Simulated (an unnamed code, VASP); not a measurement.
Timings for SnSi2: PBE and r²SCAN

The system is a crystal of composition SnSi2. A run at the r²SCAN level (3 atoms, 12×12×6 k mesh) finished in 6.3 min in VASP, with 1 MPI rank on an Intel Xeon Platinum 8259CL (Cascade Lake).

Starting cell: 3 atoms, space group P6/mmm, edges of 3.293, 3.293 and 6.494 Å, angles of 90°, 90° and 120°, 20.33 Å³ per atom. Relaxation of cell and atoms, run with the unnamed code. Settings: plane waves to 420 eV with PAW; a 7×7×3 k mesh; no spin polarisation; PBE. Result: relaxed volume 20.05 Å³/atom, no gap.

Another cell: 3 atoms, space group P6/mmm, edges of 3.746, 3.746 and 4.309 Å, angles of 90°, 90° and 60°, 17.45 Å³ per atom. Single point with forces and stress, computed with VASP 6.6.1. Settings: plane waves to 520 eV with PAW (Si, Sn_d); a 12×12×6 k mesh; no spin polarisation. r²SCAN took 6.3 min with 1 MPI rank on an Intel Xeon Platinum 8259CL (Cascade Lake). Result: no gap, pressure 22.1 GPa.

The time of r²SCAN includes a first step with PBE, which took 86 s.

Each step of the r²SCAN run was launched with:
    mpirun -np 1 vasp_std > vasp.out

Times are wall-clock times, each measured once on a shared host, where other jobs can slow it. The results hold for the settings shown, and need not be converged.
